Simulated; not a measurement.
# The cost of calculations on GaBGeH2Cl

GaBGeH2Cl (SMILES [BH2][Ge]1<-[Cl][Ga]1) has 6 atoms, and is taken here as neutral and with spin multiplicity 2. A run at the CCSD(T)/def2-SVP level (106 basis functions) finished in 43 s, on 2 threads of an Intel Xeon Platinum 8488C (Sapphire Rapids). Every run below took under a minute.

Neighbour distances include: Ga–Ge 2.74 Å, Ge–Cl 2.44 Å, Ga–Cl 2.56 Å, B–Ge 2.02 Å. Single points, computed with an electronic-structure code. Settings: unrestricted. Each run used 2 threads of an Intel Xeon Platinum 8488C (Sapphire Rapids).

| Method | Basis | Energy (hartree) | Correlation energy (hartree) | Dipole (D) | Wall time | Notes |
| --- | --- | --- | --- | --- | --- | --- |
| PBE0 | def2-TZVPD (209 functions) | −4487.43657 | – | 2.98 | 17 s | also forces |
| MP2 | def2-TZVPP (197 functions) | −4484.71483 | −0.71718 | – | 29 s | 24 frozen orbitals |
| CCSD(T) | def2-SVP (106 functions) | −4483.95735 | −0.65803 | – | 43 s | 24 frozen orbitals |

No ratio to PBE0/def2-TZVPD is drawn for MP2/def2-TZVPP or CCSD(T)/def2-SVP, since the runs differ in settings.

Another geometry was used too. Neighbour distances include: Ga–Ge 2.78 Å, Ge–Cl 2.53 Å, Ga–Cl 2.33 Å, B–Ge 2.00 Å. Single point, run with an electronic-structure code. Settings: def2-SVP (106 functions); unrestricted; no search from other starts. r²SCAN-D4 took 3.9 s on 2 threads of an Intel Xeon Platinum 8488C (Sapphire Rapids). Result: energy −4487.37873 hartree.

The CCSD(T)/def2-SVP run was launched with `dft run input.yaml --threads 2 --pin off --max-ram 4350MiB --events-out events.jsonl --progress --plain --runs-dir runs`.

Each time is the wall time of a single run on a shared host, where other jobs can slow it. The times of the program are those of a development build of December 2026. Unless noted, its times include a search for a lower state from other starts. The results hold for the settings shown, and need not be converged.
